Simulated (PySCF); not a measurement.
Timings for C3H5NO2Si: CAM-B3LYP and PBE0

C3H5NO2Si (SMILES [SiH3]Oc1ccon1) has 12 atoms, and is taken here as neutral and with spin multiplicity 1. An NMR calculation at the PBE0/pcSseg-1 level (151 basis functions) took 15 s in PySCF, on 1 thread of an Arm Neoverse V1. Every run below took under a minute.

Neighbour distances include: Si–O 1.65 Å, N–O 1.36 Å, C–O 1.31 to 1.34 Å, C–N 1.31 Å. NMR calculations, run with PySCF 2.14.0 (with in-house routines). Settings: density fitting. Each one ran with 1 thread of an Arm Neoverse V1.

Method     Basis                     Mean C shielding (ppm)  Mean H shielding (ppm)  HOMO–LUMO gap (eV)  Wall time  Notes
CAM-B3LYP  6-31G (77 functions)      57.8                    27.03                   9.91                8.1 s
PBE0       pcSseg-1 (151 functions)  38.1                    25.75                   7.36                15 s       also field gradients

No cost ratio is given, since the runs differ in settings.

Times are wall-clock times, each measured once on a shared host, where other jobs can slow it. Results belong to these settings; their convergence is not shown here.
